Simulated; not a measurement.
# How long does CCSD(T) take for BNH5O?

BNH5O (SMILES [NH3+]BO) has 8 atoms, and is taken here with a charge of +1 and with spin multiplicity 1. A run at the CCSD(T)/def2-TZVPP level (163 basis functions) needed 83 s, on 2 threads of an Arm Neoverse V2.

Neighbour distances include: B–O 1.31 Å, B–N 1.57 Å, O–H 0.97 Å, N–H 1.04 to 1.05 Å. The geometry need not be a minimum. Single points with forces, run with an electronic-structure code. Settings: def2-TZVPP (163 functions). Each one ran with 2 threads of an Arm Neoverse V2.
- PBE-D4: 1.2 s; energy −157.52561 hartree
- r²SCAN-D4: 2.3 s; energy −157.63179 hartree
- PBE0-D4: 1.6 s; energy −157.53841 hartree, HOMO–LUMO gap 9.94 eV
- ωB97M-V: 4.9 s; energy −157.65385 hartree
- CCSD(T) (3 frozen orbitals): 83 s; energy −157.41714 hartree, correlation energy −0.59575 hartree

On like hardware and at like settings, r²SCAN-D4 took about 1.8 times as long as PBE-D4, ωB97M-V about 3.9 times and CCSD(T) about 66 times.

The CCSD(T) run was launched with `dft run in.yaml --threads 2 --pin off --events-out ev --progress --plain --max-ram 3481MiB`.

Times are wall-clock times, each measured once on a shared host, where other jobs can slow it. The program was a development build of December 2026, and later builds may differ in speed. Unless noted, its times include a search for a lower state from other starts. Results belong to these settings; their convergence is not shown here.
